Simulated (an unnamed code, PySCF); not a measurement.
What PBE and CCSD(T) cost for C5H8O2

C5H8O2 (SMILES O=C1CCCCO1) has 15 atoms, and is taken here as neutral and with spin multiplicity 1. A run at the CCSD(T)/def2-TZVPP level (329 basis functions) took 12 s in the unnamed code, on one NVIDIA H100 GPU and 2 threads of an AMD EPYC 7R13 (Zen 3).

Neighbour distances: C–O 1.20 to 1.43 Å, C–C 1.51 to 1.52 Å, C–H 1.09 to 1.10 Å. Single points, computed with the unnamed code. Each one ran with one NVIDIA H100 GPU and 2 threads of an AMD EPYC 7R13 (Zen 3).

Method      Basis                       Energy (hartree)  Correlation energy (hartree)  HOMO–LUMO gap (eV)  Dipole (D)  Wall time  Notes
LDA         def2-TZVPP (329 functions)  −343.06377        –                             5.04                –           4.0 s
revPBE-D4   def2-TZVPP (329 functions)  −345.87778        –                             5.14                –           6.0 s
B97M-V      def2-TZVPP (329 functions)  −345.90587        –                             5.89                –           7.0 s
r²SCAN-D4   def2-TZVPP (329 functions)  −345.75677        –                             5.72                4.77        5.5 s      also forces
HSE06-D4    def2-TZVPP (329 functions)  −345.54067        –                             7.00                –           3.6 s
PBE0-D4     def2-TZVPP (329 functions)  −345.55972        –                             7.79                –           3.2 s
r²SCANh-D4  def2-TZVPP (329 functions)  −345.73939        –                             6.72                –           3.3 s
PBE-QIDH    def2-TZVPP (329 functions)  −345.49905        –                             –                   –           3.9 s      7 frozen orbitals
MP2         def2-QZVPP (639 functions)  −345.26734        −1.37934                      –                   –           5.5 s      7 frozen orbitals
RPA@PBE     def2-TZVPP (329 functions)  −345.84996        −2.05593                      –                   –           3.5 s      7 frozen orbitals
CCSD(T)     def2-TZVPP (329 functions)  −345.25700        −1.38447                      –                   –           12 s       7 frozen orbitals

No ratio to LDA/def2-TZVPP is drawn for the higher levels, because of different settings or a GPU on a shared host.

Another geometry was used too. Neighbour distances: C–O 1.20 to 1.42 Å, C–C 1.52 Å, C–H 1.09 to 1.10 Å. Single points, run with PySCF 2.14.0. Settings: 6-31G* (114 functions). Hardware for each run: 1 thread of an Intel Xeon at 2.7 GHz.

Method  Energy (hartree)  HOMO–LUMO gap (eV)  Dipole (D)  Notes
PBE     −345.37721        5.15                4.39
r²SCAN  −345.60268        5.74                4.62
PBE0    −345.40931        7.95                4.68
B2PLYP  −345.42697        –                   –           7 frozen orbitals

The CCSD(T)/def2-TZVPP run was launched with:
    dft run in.yaml --threads 2 --pin off --events-out ev --progress --plain --max-ram 22528MiB --backend cuda --devices 0, --max-vram 18GiB

Each time is the wall time of a single run on a shared host, where other jobs can slow it. Other jobs may have used the GPU too. The unnamed code was a development build of December 2026, and later builds may differ in speed. Unless noted, its times include a search for a lower state from other starts. Results belong to these settings; their convergence is not shown here.
